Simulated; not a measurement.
# What PBE and B3LYP cost for C6

C6 (SMILES C1=C=C=C=C=C=1) has 6 atoms, and is taken here as neutral and with spin multiplicity 1. A geometry optimisation at the B3LYP/cc-pVTZ level (180 basis functions) needed 17 s, on 4 threads of an Arm Neoverse V2.

Neighbour distances at the start: C–C 1.27 to 1.32 Å. Geometry optimisations, run with an electronic-structure code. Settings: cc-pVTZ (180 functions). Hardware for each run: 4 threads of an Arm Neoverse V2.

| Method | Energy (hartree) | Wall time |
| --- | --- | --- |
| PBE | −228.06281 | 12 s |
| B3LYP | −228.32877 | 17 s |
| ωB97X-V | −228.25057 | 44 s |

No ratio to PBE is drawn for B3LYP or ωB97X-V, because of possibly different numbers of steps.

The B3LYP run was launched with `dft run input.yaml --threads 4 --pin off --max-ram 6144MiB --backend cpu --events-out ev --progress --plain --runs-dir out`.

Each time is the wall time of a single run on a host shared with other jobs, which makes it rough. The program was a development build of December 2026, and later builds may differ in speed. Unless noted, its times include a search for a lower state from other starts. Results belong to these settings; their convergence is not shown here.
